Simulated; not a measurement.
# The cost of calculations on MgGa7O12

The system is a periodic cell of composition MgGa7O12. A run at the HSE06 level (20 atoms, 4×2×4 k mesh) took 2.0 min, on 8 threads of an Intel Xeon Platinum 8488C (Sapphire Rapids). Every run below took under five minutes.

Cell: 20 atoms, space group P1, edges of 6.120, 6.382 and 6.582 Å, angles of 71.5°, 62.3° and 76.1°, 10.73 Å³ per atom. Single points with bands on a path, run with an electronic-structure code. Settings: no spin polarisation. Hardware for each run: 8 threads of an Intel Xeon Platinum 8488C (Sapphire Rapids).
- PBEsol (plane waves to 420 eV with PAW; 4×2×4 mesh; also forces and stress): 7.7 s; no gap, pressure 0.0 GPa, largest force 0.017 eV/Å
- r²SCAN (plane waves to 500 eV with PAW; 8×6×6 mesh; also forces and stress): 1.7 min; no gap, pressure −1.3 GPa, largest force 0.123 eV/Å
- HSE06 (plane waves to 420 eV with PAW; 4×2×4 mesh): 2.0 min; no gap

No ratio to PBEsol is drawn for r²SCAN or HSE06, since the runs differ in settings.

The HSE06 run was launched with `dft run input.yaml --threads 8 --pin off --max-ram 22528MiB --backend cpu --events-out ev --progress --plain --runs-dir out`.

Each time is the wall time of a single run on a host shared with other jobs, which makes it rough. The program was a development build of December 2026, and later builds may differ in speed. The 4×2×4 mesh is coarse, and a denser one would cost more. The results hold for the settings shown, and need not be converged.
